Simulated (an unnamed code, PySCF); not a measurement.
# Timings for C3H2ClNS: MP2 and more

C3H2ClNS (SMILES Clc1ccns1) has 8 atoms, and is taken here as neutral and with spin multiplicity 1. A run at the MP2/def2-TZVPP level (236 basis functions) needed 8.1 s in the unnamed code, on 2 threads of an Intel Xeon at 2.7 GHz.

Neighbour distances include: C–Cl 1.70 Å, N–S 1.63 Å, C–S 1.73 Å, C–N 1.31 Å. NMR calculations with field gradients, run with PySCF 2.14.0 (with in-house routines). Settings: density fitting. Each one ran with 1 thread of an Arm Neoverse V1.
- BLYP (pcSseg-2, 258 functions; also a triplet excitation): mean C shielding 21.7 ppm, mean H shielding 24.05 ppm, HOMO–LUMO gap 4.32 eV
- PBE0 (pcSseg-1, 126 functions; also fields on a grid): mean C shielding 33.5 ppm, mean H shielding 23.93 ppm, HOMO–LUMO gap 6.41 eV

Another geometry was used too. Neighbour distances include: C–Cl 1.71 Å, N–S 1.67 Å, C–S 1.73 Å, C–N 1.32 Å. Single points, run with the unnamed code. Hardware for each run: 2 threads of an Intel Xeon at 2.7 GHz.
- MP2 (def2-TZVPP, 236 functions; 14 frozen orbitals): 8.1 s; energy −1027.33288 hartree, correlation energy −1.03502 hartree
- CCSD(T) (def2-SVP, 102 functions; 14 frozen orbitals): 9.0 s; energy −1026.68559 hartree, correlation energy −0.88749 hartree

No ratio is drawn from the two times, since the runs differ in settings.

Neighbour distances include: C–Cl 1.70 Å, N–S 1.63 Å, C–S 1.73 Å, C–N 1.31 Å. Single point, run with the unnamed code. Settings: def2-SVP (102 functions); no search from other starts. r²SCAN-D4 took 1.8 s on 2 threads of an Intel Xeon at 2.7 GHz. Result: energy −1028.09452 hartree.

The MP2/def2-TZVPP run was launched with `dft run input.yaml --threads 2 --pin off --max-ram 4350MiB --events-out events.jsonl --progress --plain --runs-dir runs`.

Each time is the wall time of a single run on a shared host, where other jobs can slow it. The unnamed code was a development build of December 2026, and later builds may differ in speed. Unless noted, its times include a search for a lower state from other starts. The results hold for the settings shown, and need not be converged.
